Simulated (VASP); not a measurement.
# Timings for NiAl15N16: PBE and r²SCAN

The system is a supercell of composition NiAl15N16 with a charge of −1 per cell. A run at the r²SCAN level (32 atoms, 4×4×2 k mesh) took 17 min in VASP, with 4 MPI ranks on an Intel Xeon Platinum 8488C (Sapphire Rapids).

Cell: 32 atoms, edges of 6.226, 6.226 and 9.962 Å, angles of 90°, 90° and 120°, 10.45 Å³ per atom. Single points with forces, stress and populations, run with VASP 6.6.1. Settings: a 4×4×2 k mesh; spin-polarised.

| Method | Basis | Gap (eV) | Largest force (eV/Å) | Net moment (μB) | Wall time | Hardware | Notes |
| --- | --- | --- | --- | --- | --- | --- | --- |
| PBE | PAW (Al, N, Ni), 520 eV | – | 0.038 | 2.00 | 20 min | 1 MPI rank, AMD EPYC (Zen 5) |  |
| r²SCAN | PAW (Al, N, Ni), 580 eV | none | 0.110 | 2.00 | 17 min | 4 MPI ranks, Intel Xeon Platinum 8488C (Sapphire Rapids) | also field gradients |

No ratio is drawn from the two times, since the runs differ in hardware and settings. The time of r²SCAN includes a first step with PBE, which took 7.0 min. A busy host probably lengthened the run of r²SCAN.

Each step of the r²SCAN run was launched with `mpirun -np 4 vasp_std > vasp.out`.

Times are wall-clock times, each measured once on a shared host, where other jobs can slow it. Results belong to these settings; their convergence is not shown here.
